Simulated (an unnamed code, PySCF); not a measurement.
# How long does PBE0 take for C5H6FNSi?

C5H6FNSi (SMILES CC#CC(C#N)[SiH2]F) has 14 atoms, and is taken here as neutral and with spin multiplicity 1. An NMR calculation at the PBE0/pcSseg-1 level (173 basis functions) finished in 39 s in PySCF, on 1 thread of an Arm Neoverse N1.

Neighbour distances include: Si–F 1.60 Å, Si–C 1.93 Å, C–N 1.14 Å, C–C 1.20 to 1.45 Å. Single points, computed with the unnamed code. Each one ran with 4 threads of an Arm Neoverse V1.
- r²SCAN-D4 (def2-SVP, 146 functions; no search from other starts): energy −637.62504 hartree
- HF (STO-3G, 50 functions): energy −627.83462 hartree

Another geometry was used too. Neighbour distances include: Si–F 1.61 Å, Si–C 1.93 Å, C–N 1.14 Å, C–C 1.20 to 1.45 Å. NMR calculation with field gradients, run with PySCF 2.14.0 (with in-house routines). Settings: pcSseg-1 (173 functions); density fitting. PBE0 took 39 s on 1 thread of an Arm Neoverse N1. Result: mean C shielding 127.8 ppm, mean H shielding 28.42 ppm, HOMO–LUMO gap 7.44 eV.

The r²SCAN-D4/def2-SVP run was launched with `dft run input.yaml --threads 4 --pin off --max-ram 7830MiB --events-out events.jsonl --progress --plain --runs-dir runs`.

Times are wall-clock times, each measured once on a shared host, where other jobs can slow it. The unnamed code was a development build of December 2026. The results hold for the settings shown, and need not be converged.
